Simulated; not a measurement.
# What HF and r²SCAN cost for CHCl2FGe

CHCl2FGe (SMILES F[CH]=[Ge]([Cl])[Cl]) has 6 atoms, and is taken here as neutral and with spin multiplicity 1. A run at the r²SCAN-D4/def2-SVP level (101 basis functions) finished in 1.5 s, on 1 thread of an Intel Xeon 6975P-C (Granite Rapids). Every run below took under ten seconds.

Neighbour distances: Ge–Cl 2.13 Å, Ge–C 1.95 Å, C–F 1.34 Å, C–H 1.10 Å. Single points, run with an electronic-structure code. Each run used 1 thread of an Intel Xeon 6975P-C (Granite Rapids).
- r²SCAN-D4 (def2-SVP, 101 functions; no search from other starts): 1.5 s; energy −3135.17322 hartree, HOMO–LUMO gap 2.21 eV
- HF (STO-3G, 47 functions): 0.30 s; energy −3096.94136 hartree

No cost ratio is given, since the runs differ in settings.

The r²SCAN-D4/def2-SVP run was launched with `dft run input.yaml --threads 1 --pin off --max-ram 2610MiB --events-out events.jsonl --progress --plain --runs-dir runs`.

Times are wall-clock times, each measured once on a shared host, where other jobs can slow it. The program was a development build of December 2026, and later builds may differ in speed. Unless noted, its times include a search for a lower state from other starts. The results hold for the settings shown, and need not be converged.
